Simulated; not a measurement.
# Timings for C5H10BN: r²SCAN, CCSD(T) and more

C5H10BN (SMILES BN1CCC=C1C) has 17 atoms, and is taken here as neutral and with spin multiplicity 1. A run at the CCSD(T)/def2-SVP level (148 basis functions) needed 15 s, on 4 threads of an Intel Xeon Platinum 8375C (Ice Lake). Every run below took under a minute.

Neighbour distances include: C–N 1.42 to 1.49 Å, C–C 1.35 to 1.55 Å, B–N 1.40 Å, C–H 1.09 to 1.11 Å. Single points, computed with an electronic-structure code. Each one ran with 4 threads of an Intel Xeon Platinum 8375C (Ice Lake).
- MP2 (def2-TZVPP, 357 functions; 7 frozen orbitals): 6.9 s; energy −275.54685 hartree, correlation energy −1.14037 hartree
- CCSD(T) (def2-SVP, 148 functions; 7 frozen orbitals): 15 s; energy −275.15183 hartree, correlation energy −1.04322 hartree

No ratio is drawn from the two times, since the runs differ in settings.

Another geometry was used too. Neighbour distances include: C–N 1.40 to 1.47 Å, C–C 1.33 to 1.54 Å, B–N 1.39 Å, C–H 1.07 to 1.09 Å. Single point, run with an electronic-structure code. Settings: def2-SVP (148 functions); no search from other starts. r²SCAN-D4 took 1.1 s on 4 threads of an Intel Xeon Platinum 8375C (Ice Lake). Result: energy −275.79136 hartree.

The CCSD(T)/def2-SVP run was launched with `dft run input.yaml --threads 4 --pin off --max-ram 7830MiB --events-out events.jsonl --progress --plain --runs-dir runs`.

Each time is the wall time of a single run on a shared host, where other jobs can slow it. The program was a development build of December 2026, and later builds may differ in speed. Unless noted, its times include a search for a lower state from other starts. Results belong to these settings; their convergence is not shown here.
